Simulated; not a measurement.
# The cost of calculations on Ba3Al2Si2

The system is a crystal of composition Ba3Al2Si2. A run at the r²SCAN level (7 atoms, 6×6×6 k mesh) finished in 28 s, on 1 thread of an Intel Xeon 6975P-C (Granite Rapids). Every run below took under five minutes.

Cell: 7 atoms, space group Fmmm, edges of 7.632, 6.839 and 6.544 Å, angles of 69.5°, 57.1° and 53.4°, 32.86 Å³ per atom. Single points with forces and stress, computed with an electronic-structure code. Settings: a 6×6×6 k mesh; no spin polarisation. Hardware for each run: 1 thread of an Intel Xeon 6975P-C (Granite Rapids).

| Method | Basis | Gap (eV) | Pressure (GPa) | Largest force (eV/Å) | Wall time | Notes |
| --- | --- | --- | --- | --- | --- | --- |
| PBE | PAW, 420 eV | none | 0.0 | 0.009 | 90 s | also bands on a path, DOS, Bader charges, populations and fields on a grid |
| r²SCAN | PAW, 500 eV | none | 0.0 | 0.205 | 28 s |  |

No ratio is drawn from the two times, since the runs differ in settings.

The r²SCAN run was launched with `dft run input.yaml --threads 1 --pin off --max-ram 2560MiB --backend cpu --events-out ev --progress --plain --runs-dir out`.

Times are wall-clock times, each measured once on a shared host, where other jobs can slow it. The program was a development build of December 2026, and later builds may differ in speed. Results belong to these settings; their convergence is not shown here.
